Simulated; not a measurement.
# Rb2H3 at 4 levels of theory: results, times and hardware

Rb2H3 has 5 atoms, and is taken here as neutral and with spin multiplicity 2. A run at the CCSD(T)/def2-TZVPPD level (131 basis functions) needed 29 s, on 4 threads of an Arm Neoverse V1, building on an earlier run.

Neighbour distances: Rb–Rb 4.15 Å, Rb–H 2.71 to 2.72 Å. No bond of normal length joins Rb2H, H and H, which come within 0.78 Å. Single points, computed with an electronic-structure code. Settings: unrestricted; core potential. Hardware for each run: 4 threads of an Arm Neoverse V1.

| Method | Basis | Energy (hartree) | Correlation energy (hartree) | Wall time | Notes |
| --- | --- | --- | --- | --- | --- |
| PBE-D4 | def2-TZVPD (93 functions) | −49.91785 | – | 1.4 s | no search from other starts; started from an earlier run |
| r²SCAN-D4 | def2-TZVPD (93 functions) | −49.94922 | – | 3.2 s | no search from other starts; started from an earlier run |
| PBE0-D4 | def2-TZVPD (93 functions) | −49.91855 | – | 2.5 s |  |
| CCSD(T) | def2-TZVPPD (131 functions) | −49.57550 | −0.29240 | 29 s | no frozen orbitals; no search from other starts; started from an earlier run |

No ratio to PBE-D4/def2-TZVPD is drawn for r²SCAN-D4/def2-TZVPD, PBE0-D4/def2-TZVPD or CCSD(T)/def2-TZVPPD, because of different settings or a start from an earlier run.

The CCSD(T)/def2-TZVPPD run was launched with `dft run in.yaml --threads 4 --pin off --events-out ev --progress --plain --max-ram 3916MiB`.

Times are wall-clock times, each measured once on a shared host, where other jobs can slow it. The times of the program are those of a development build of December 2026. Unless noted, its times include a search for a lower state from other starts. The results hold for the settings shown, and need not be converged.
